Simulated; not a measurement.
# C3H10FPSi: results and run times by method

C3H10FPSi (SMILES CC(C)[SiH](F)P) has 16 atoms, and is taken here as neutral and with spin multiplicity 1. A run at the CCSD(T)/def2-SVP level (142 basis functions) finished in 27 s, on 4 threads of an Arm Neoverse V1. Every run below took under a minute.

Neighbour distances include: Si–P 2.28 Å, Si–F 1.65 Å, Si–C 1.90 Å, C–C 1.54 Å. Single points, run with an electronic-structure code. Each one ran with 4 threads of an Arm Neoverse V1.
- PBE0 (def2-SVPD, 211 functions; also forces): 6.6 s; energy −850.25966 hartree, HOMO–LUMO gap 7.59 eV, dipole 2.44 D
- MP2 (def2-TZVPP, 348 functions; 14 frozen orbitals): 13 s; energy −849.78333 hartree, correlation energy −1.06288 hartree
- CCSD(T) (def2-SVP, 142 functions; 14 frozen orbitals): 27 s; energy −849.18352 hartree, correlation energy −0.94443 hartree

No ratio to PBE0/def2-SVPD is drawn for MP2/def2-TZVPP or CCSD(T)/def2-SVP, since the runs differ in settings.

Another geometry was used too. Neighbour distances include: Si–P 2.24 Å, Si–F 1.62 Å, Si–C 1.91 Å, C–C 1.53 Å. Single point, computed with an electronic-structure code. Settings: def2-SVP (142 functions); no search from other starts. r²SCAN-D4 took 2.3 s on 4 threads of an Arm Neoverse V1. Result: energy −850.55882 hartree.

The CCSD(T)/def2-SVP run was launched with `dft run input.yaml --threads 4 --pin off --max-ram 7830MiB --events-out events.jsonl --progress --plain --runs-dir runs`.

Each time is the wall time of a single run on a host shared with other jobs, which makes it rough. The times of the program are those of a development build of December 2026. Unless noted, its times include a search for a lower state from other starts. The results hold for the settings shown, and need not be converged.
